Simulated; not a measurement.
# How long does PBE0 take for VF3?

VF3 has 4 atoms, and is taken here with a charge of +1 and with spin multiplicity 4, which need not be its ground state. A run at the PBE0-D4/def2-TZVP level (138 basis functions) took 3.1 s, on 4 threads of an Intel Xeon Platinum 8488C (Sapphire Rapids).

Neighbour distances: V–F 1.74 to 1.75 Å. Single points, computed with an electronic-structure code. Settings: def2-TZVP (138 functions); unrestricted; no search from other starts. Hardware for each run: 4 threads of an Intel Xeon Platinum 8488C (Sapphire Rapids).

| Method | Energy (hartree) | Wall time | Notes |
| --- | --- | --- | --- |
| PBE-D4 | −1242.83476 | 2.4 s | started from an earlier run |
| r²SCAN-D4 | −1243.17937 | 3.8 s | started from an earlier run |
| PBE0-D4 | −1242.80887 | 3.1 s |  |

No ratio to PBE-D4 is drawn for r²SCAN-D4 or PBE0-D4, because of different settings or a start from an earlier run.

The PBE0-D4 run was launched with `dft run in.yaml --threads 4 --pin off --events-out ev --progress --plain --max-ram 3916MiB`.

Times are wall-clock times, each measured once on a shared host, where other jobs can slow it. The times of the program are those of a development build of December 2026. Results belong to these settings; their convergence is not shown here.
